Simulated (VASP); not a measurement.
# Li4BGe2 at 2 levels of theory: results, times and hardware

The system is a crystal of composition Li4BGe2. A run at the r²SCAN level (7 atoms, 9×9×9 k mesh) took 40 min in VASP, with 1 MPI rank on an Intel Xeon Platinum 8488C (Sapphire Rapids).

Cell: 7 atoms, space group R3m, edges of 6.627 Å, angles of 39.3°, 15.03 Å³ per atom. Single points with forces and stress, run with VASP 6.6.1. Settings: plane waves to 520 eV with PAW (B, Ge_d, Li_sv); a 9×9×9 k mesh; no spin polarisation.

| Method | Gap (eV) | Largest force (eV/Å) | Wall time | Hardware | Notes |
| --- | --- | --- | --- | --- | --- |
| PBE | none | 0.004 | 3.4 min | 1 MPI rank, Intel Xeon 6975P-C (Granite Rapids) |  |
| r²SCAN | none | 0.082 | 40 min | 1 MPI rank, Intel Xeon Platinum 8488C (Sapphire Rapids) | also field gradients |

No cost ratio is given, since the runs differ in hardware and settings. The time of r²SCAN includes a first step with PBE, which took 5.6 min.

Each step of the r²SCAN run was launched with `mpirun -np 1 vasp_std > vasp.out`.

Times are wall-clock times, each measured once on a host shared with other jobs, which makes it rough. Results belong to these settings; their convergence is not shown here.
